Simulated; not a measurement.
# Timings for CH4AlBrSi: HF and r²SCAN

CH4AlBrSi has 8 atoms, and is taken here as neutral and with spin multiplicity 1. A run at the r²SCAN-D4/def2-SVP level (102 basis functions) needed 2.4 s, on 2 threads of an Arm Neoverse V2. Every run below took under ten seconds.

Neighbour distances include: Al–Br 2.32 Å, Si–C 1.77 Å, Al–C 1.97 Å, Si–H 1.47 Å. No bond of normal length joins CH2AlBrSi, H and H, which come within 0.87 Å. Single points, computed with an electronic-structure code. Each run used 2 threads of an Arm Neoverse V2.

| Method | Basis | Energy (hartree) | Wall time | Notes |
| --- | --- | --- | --- | --- |
| r²SCAN-D4 | def2-SVP (102 functions) | −3145.89834 | 2.4 s | no search from other starts |
| HF | STO-3G (45 functions) | −3108.78588 | 0.28 s |  |

No ratio is drawn from the two times, since the runs differ in settings.

The r²SCAN-D4/def2-SVP run was launched with `dft run input.yaml --threads 2 --pin off --max-ram 4350MiB --events-out events.jsonl --progress --plain --runs-dir runs`.

Times are wall-clock times, each measured once on a shared host, where other jobs can slow it. The program was a development build of December 2026, and later builds may differ in speed. Unless noted, its times include a search for a lower state from other starts. The results hold for the settings shown, and need not be converged.
